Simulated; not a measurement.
# Timings for MnCl3: PBE, PBE0 and more

MnCl3 has 4 atoms, and is taken here with a charge of −1 and with spin multiplicity 4, which need not be its ground state. A run at the PBE0-D4/def2-TZVPD level (186 basis functions) finished in 22 s, on 4 threads of an Arm Neoverse V1. Every run below took under a minute.

Neighbour distances: Mn–Cl 2.14 to 2.15 Å. Single points, computed with an electronic-structure code. Settings: def2-TZVPD (186 functions); unrestricted; no search from other starts. Each one ran with 4 threads of an Arm Neoverse V1.
- PBE-D4 (started from an earlier run): 9.0 s; energy −2531.10243 hartree
- r²SCAN-D4 (started from an earlier run): 22 s; energy −2531.78688 hartree
- PBE0-D4: 22 s; energy −2531.22092 hartree

No ratio to PBE-D4 is drawn for r²SCAN-D4 or PBE0-D4, because of different settings or a start from an earlier run. The highest filled level lies above zero in at least one run, where the extra charge is then held only by the finite basis. ⟨S²⟩ of the unrestricted determinant reaches 4.49, against 3.75 for a pure spin state.

The PBE0-D4 run was launched with `dft run in.yaml --threads 4 --pin off --events-out ev --progress --plain --max-ram 3916MiB`.

Each time is the wall time of a single run on a shared host, where other jobs can slow it. The times of the program are those of a development build of December 2026. The results hold for the settings shown, and need not be converged.
